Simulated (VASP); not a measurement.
# Na3Ga: results and run times by method

The system is a crystal of composition Na3Ga. A relaxation of cell and atoms at the r²SCAN level (4 atoms, 6×6×6 k mesh) took 11 min in VASP, with 1 MPI rank on an Intel Xeon.

Starting cell: 4 atoms, space group Fm-3m, edges of 5.409 Å, angles of 60°, 27.98 Å³ per atom. Relaxations of cell and atoms, run with VASP 6.6.1. Settings: no spin polarisation. Hardware for each run: 1 MPI rank on an Intel Xeon.

| Method | Basis | k mesh | Relaxed volume (Å³/atom) | Gap (eV) | Wall time |
| --- | --- | --- | --- | --- | --- |
| LDA | PAW (Ga_d, Na_pv), 500 eV | 6×6×6 | 24.69 | none | 50 s |
| PBEsol | PAW (Ga_d, Na_pv), 500 eV | 4×4×4 | 26.33 | none | 32 s |
| r²SCAN | PAW (Ga_d, Na_pv), 550 eV | 6×6×6 | 26.73 | none | 11 min |

No ratio to LDA is drawn for r²SCAN, since the runs differ in settings. The time of r²SCAN includes a first relaxation with PBE, which took 1.8 min.

Each step of the r²SCAN run was launched with `mpirun -np 1 vasp_std > vasp.out`.

Times are wall-clock times, each measured once on a shared host, where other jobs can slow it. The results hold for the settings shown, and need not be converged.
